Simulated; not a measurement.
# How long does ωB97M-V take for WSOCl2?

WSOCl2 has 5 atoms, and is taken here with a charge of −1 and with spin multiplicity 2. A run at the ωB97M-V/ANO-RCC-VTZP level (236 basis functions) needed 3.3 min, on 4 threads of an Intel Xeon at 2.5 GHz.

Neighbour distances: W–Cl 2.26 Å, W–S 2.12 Å, W–O 1.69 Å. Single point, run with an electronic-structure code. Settings: def2-TZVPD (221 functions); unrestricted; no search from other starts; core potential. PBE0 took 14 s on 2 threads of an Arm Neoverse V1. Result: energy −1460.75320 hartree.

Another geometry was used too. Neighbour distances: W–Cl 2.25 Å, W–S 2.12 Å, W–O 1.69 Å. Single point, computed with an electronic-structure code. Settings: ANO-RCC-VTZP (236 functions); unrestricted. ωB97M-V took 3.3 min on 4 threads of an Intel Xeon at 2.5 GHz. Result: energy −17542.56115 hartree.

The ωB97M-V/ANO-RCC-VTZP run was launched with `dft run in.yaml --threads 4 --pin off --events-out ev --progress --plain --max-ram 10444MiB`.

Times are wall-clock times, each measured once on a host shared with other jobs, which makes it rough. The program was a development build of December 2026, and later builds may differ in speed. Unless noted, its times include a search for a lower state from other starts. The results hold for the settings shown, and need not be converged.
